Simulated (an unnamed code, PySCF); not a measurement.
# What r²SCAN cost for C2H7GeNO

C2H7GeNO (SMILES C=C[O][GeH2][NH2]) has 12 atoms, and is taken here as neutral and with spin multiplicity 1. An NMR calculation at the PBE0/pcSseg-1 level (144 basis functions) finished in PySCF.

Neighbour distances include: Ge–O 1.78 Å, Ge–N 1.80 Å, C–O 1.35 Å, C–C 1.32 Å. Single points, run with the unnamed code. Hardware for each run: 2 threads of an Intel Xeon at 2.7 GHz.
- r²SCAN-D4 (def2-SVP, 123 functions; no search from other starts): 2.0 s; energy −2286.85725 hartree
- HF (STO-3G, 45 functions): 0.49 s; energy −2258.21368 hartree

No cost ratio is given, since the runs differ in settings.

Another geometry was used too. Neighbour distances include: Ge–O 1.76 Å, Ge–N 1.81 Å, C–O 1.35 Å, C–C 1.32 Å. NMR calculation with field gradients, computed with PySCF 2.14.0 (with in-house routines). Settings: pcSseg-1 (144 functions); density fitting; PBE0. Result: mean C shielding 61.8 ppm, mean H shielding 27.92 ppm, HOMO–LUMO gap 7.27 eV.

The r²SCAN-D4/def2-SVP run was launched with `dft run input.yaml --threads 2 --pin off --max-ram 4350MiB --events-out events.jsonl --progress --plain --runs-dir runs`.

Each time is the wall time of a single run on a shared host, where other jobs can slow it. The times of the unnamed code are those of a development build of December 2026. Unless noted, its times include a search for a lower state from other starts. The results hold for the settings shown, and need not be converged.
